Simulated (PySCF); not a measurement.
# C4H6Se: results and run times by method

C4H6Se (SMILES C[Se]C1C=C1) has 11 atoms, and is taken here as neutral and with spin multiplicity 1. A run at the CCSD/pcseg-1 level (113 basis functions) took 95 s in PySCF, on 1 thread of an Intel Xeon at 2.5 GHz (Skylake/Cascade Lake). Every run below took under five minutes.

Neighbour distances: C–Se 1.96 to 1.97 Å, C–C 1.30 to 1.49 Å, C–H 1.06 to 1.09 Å. Single points, run with PySCF 2.14.0. Each one ran with 1 thread of an Intel Xeon at 2.5 GHz (Skylake/Cascade Lake).

| Method | Basis | Energy (hartree) | Correlation energy (hartree) | HOMO–LUMO gap (eV) | Dipole (D) | Wall time | Notes |
| --- | --- | --- | --- | --- | --- | --- | --- |
| HF | def2-SVP (118 functions) | −2554.28475 | – | 12.15 | 2.04 | 60 s | also forces |
| B3LYP | 6-31G* (107 functions) | −2557.22496 | – | 5.27 | 2.17 | 1.9 min | Cartesian functions; also forces |
| M06-2X | def2-SVP (118 functions) | −2557.02678 | – | 7.57 | 1.97 | 4.5 min | also forces |
| PBE0 | def2-SVP (118 functions) | −2556.60346 | – | 5.50 | 1.91 | 3.9 min | also forces |
| CCSD | pcseg-1 (113 functions) | −2555.04924 | −0.71214 | – | – | 95 s | 13 frozen orbitals |

No ratio to HF/def2-SVP is drawn for the higher levels, because of different settings or possibly different loads on the hosts. A busy host probably lengthened the runs of M06-2X/def2-SVP and PBE0/def2-SVP.

The CCSD/pcseg-1 run was launched with `OMP_NUM_THREADS=1 python job.py`.

Times are wall-clock times, each measured once on a host shared with other jobs, which makes it rough. The results hold for the settings shown, and need not be converged.
